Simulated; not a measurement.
# Timings for NbMo17HS36: PBE, HSE06 and more

The system is a supercell of composition NbMo17HS36 with a charge of −1 per cell. A run at the HSE06 level (55 atoms, 1×1×1 shifted k mesh) needed 65 s, on one NVIDIA H100 GPU and 2 threads of an AMD EPYC 7R13 (Zen 3), building on an earlier run. Every run below took under five minutes.

Cell: 55 atoms, edges of 9.367, 9.367 and 12.083 Å, angles of 90°, 90° and 120°, 16.69 Å³ per atom. Single points with forces, run with an electronic-structure code. Settings: a 1×1×1 shifted k mesh; spin-polarised; total moment held. Each one ran with one NVIDIA H100 GPU and 2 threads of an AMD EPYC 7R13 (Zen 3).
- LDA (plane waves to 420 eV with PAW (an earlier set)): 8.6 s; gap 0.05 eV, largest force 0.525 eV/Å, net moment 1.00 μB
- PBE (plane waves to 550 eV with PAW (an earlier set)): 8.8 s; gap 0.08 eV, largest force 0.028 eV/Å, net moment 1.00 μB
- r²SCAN (plane waves to 500 eV with PAW (an earlier set)): 14 s; gap 0.14 eV, largest force 0.226 eV/Å, net moment 1.00 μB
- HSE06 (plane waves to 420 eV with PAW (an earlier set); started from an earlier run; also populations, field gradients and analysis of states): 65 s; largest force 0.579 eV/Å

No ratio to PBE is drawn for r²SCAN or HSE06, since the runs differ in settings. At one k point in this cell, the results of HSE06 may be off.

Times are wall-clock times, each measured once on a host shared with other jobs, which makes it rough. Other jobs may have used the GPU too. The times of the program are those of a development build of December 2026. With spin, its times can include a search for a lower state. Gaps lie between the cell's highest filled and lowest empty level on the k mesh. The 1×1×1 mesh is coarse, and a denser one would cost more. The results hold for the settings shown, and need not be converged.
